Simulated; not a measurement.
# What HF and r²SCAN cost for CH7BSiZn

CH7BSiZn has 11 atoms, and is taken here as neutral and with spin multiplicity 1. A run at the r²SCAN-D4/def2-SVP level (112 basis functions) finished in 4.8 s, on 2 threads of an AMD EPYC (Zen 3). Every run below took under ten seconds.

Neighbour distances include: Si–C 1.91 Å, B–Si 1.95 Å, Si–H 1.49 Å, C–H 1.09 Å. No bond of normal length joins CH7BSi and Zn, which come within 2.54 Å. Single points, run with an electronic-structure code. Hardware for each run: 2 threads of an AMD EPYC (Zen 3).

| Method | Basis | Energy (hartree) | Wall time | Notes |
| --- | --- | --- | --- | --- |
| r²SCAN-D4 | def2-SVP (112 functions) | −2135.50181 | 4.8 s | no search from other starts |
| HF | STO-3G (44 functions) | −2108.60653 | 5.4 s |  |

No ratio is drawn from the two times, since the runs differ in settings.

The r²SCAN-D4/def2-SVP run was launched with `dft run input.yaml --threads 2 --pin off --max-ram 4350MiB --events-out events.jsonl --progress --plain --runs-dir runs`.

Times are wall-clock times, each measured once on a shared host, where other jobs can slow it. The program was a development build of December 2026, and later builds may differ in speed. Unless noted, its times include a search for a lower state from other starts. The results hold for the settings shown, and need not be converged.
